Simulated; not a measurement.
# How long does CCSD(T) take for CH9FO2Si3?

CH9FO2Si3 has 16 atoms, and is taken here as neutral and with spin multiplicity 1. A run at the CCSD(T)/def2-TZVPP level (376 basis functions) finished in 8.5 s, on one NVIDIA H100 GPU and 11 threads of an AMD EPYC 7R13 (Zen 3). Every run below took under ten seconds.

Neighbour distances include: Si–F 1.59 Å, Si–O 1.62 to 1.64 Å, Si–C 1.83 Å, Si–H 1.48 to 1.49 Å. Single points, run with an electronic-structure code. Each one ran with one NVIDIA H100 GPU and 11 threads of an AMD EPYC 7R13 (Zen 3).

| Method | Basis | Energy (hartree) | Correlation energy (hartree) | HOMO–LUMO gap (eV) | Wall time | Notes |
| --- | --- | --- | --- | --- | --- | --- |
| LDA | def2-TZVPP (376 functions) | −1157.10713 | – | – | 8.5 s |  |
| PBE-D4 | def2-TZVPP (376 functions) | −1161.95013 | – | – | 5.5 s |  |
| B97M-V | def2-TZVPP (376 functions) | −1162.42510 | – | – | 5.5 s |  |
| r²SCAN-D4 | def2-TZVPP (376 functions) | −1162.51045 | – | – | 7.0 s |  |
| B3LYP-D4 | def2-TZVPP (376 functions) | −1162.82021 | – | – | 3.9 s |  |
| PBE0-D4 | def2-TZVPP (376 functions) | −1162.05386 | – | 8.75 | 5.0 s |  |
| ωB97M-V | def2-TZVPP (376 functions) | −1162.56522 | – | – | 3.7 s |  |
| PBE-QIDH | def2-TZVPP (376 functions) | −1161.76414 | – | – | 3.7 s | 19 frozen orbitals |
| MP2 | def2-QZVPP (708 functions) | −1160.93979 | −1.35568 | – | 9.5 s | 19 frozen orbitals |
| RPA@PBE | def2-TZVPP (376 functions) | −1161.51313 | −2.07000 | – | 3.9 s | 19 frozen orbitals |
| CCSD(T) | def2-TZVPP (376 functions) | −1160.89823 | −1.35760 | – | 8.5 s | 19 frozen orbitals |

No ratio to PBE-D4/def2-TZVPP is drawn for the higher levels, because of different settings or a GPU on a shared host.

The CCSD(T)/def2-TZVPP run was launched with `dft run in.yaml --threads 11 --pin off --events-out ev --progress --plain --max-ram 174080MiB --backend cuda --devices 0, --max-vram 75GiB`.

Each time is the wall time of a single run on a shared host, where other jobs can slow it. The program was a development build of December 2026, and later builds may differ in speed. Unless noted, its times include a search for a lower state from other starts. Results belong to these settings; their convergence is not shown here.
